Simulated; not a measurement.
# C2H2AlO at 6 levels of theory: results, times and hardware

C2H2AlO (SMILES [C]#C[O][AlH2]) has 6 atoms, and is taken here as neutral and with spin multiplicity 2. A run at the CCSD(T)/def2-TZVPP level (163 basis functions) finished in 94 s, on 2 threads of an Arm Neoverse V2. Every run below took under five minutes.

Neighbour distances: Al–O 1.72 Å, C–O 1.25 Å, C–C 1.28 Å, Al–H 1.57 Å. Single points, computed with an electronic-structure code. Settings: def2-TZVPP (163 functions); unrestricted. Each run used 2 threads of an Arm Neoverse V2.
- PBE-D4: 7.5 s; energy −394.66226 hartree
- r²SCAN-D4: 19 s; energy −394.86726 hartree
- B3LYP-D4: 10 s; energy −395.01170 hartree
- PBE0-D4: 10 s; energy −394.68367 hartree
- ωB97M-V: 38 s; energy −394.91189 hartree
- CCSD(T) (8 frozen orbitals): 94 s; energy −394.23673 hartree, correlation energy −0.61521 hartree

No ratio to PBE-D4 is drawn for the higher levels, because of different settings or searches for a lower state.

The CCSD(T) run was launched with `dft run in.yaml --threads 2 --pin off --events-out ev --progress --plain --max-ram 4352MiB`.

Each time is the wall time of a single run on a shared host, where other jobs can slow it. The times of the program are those of a development build of December 2026. Unless noted, its times include a search for a lower state from other starts. The results hold for the settings shown, and need not be converged.
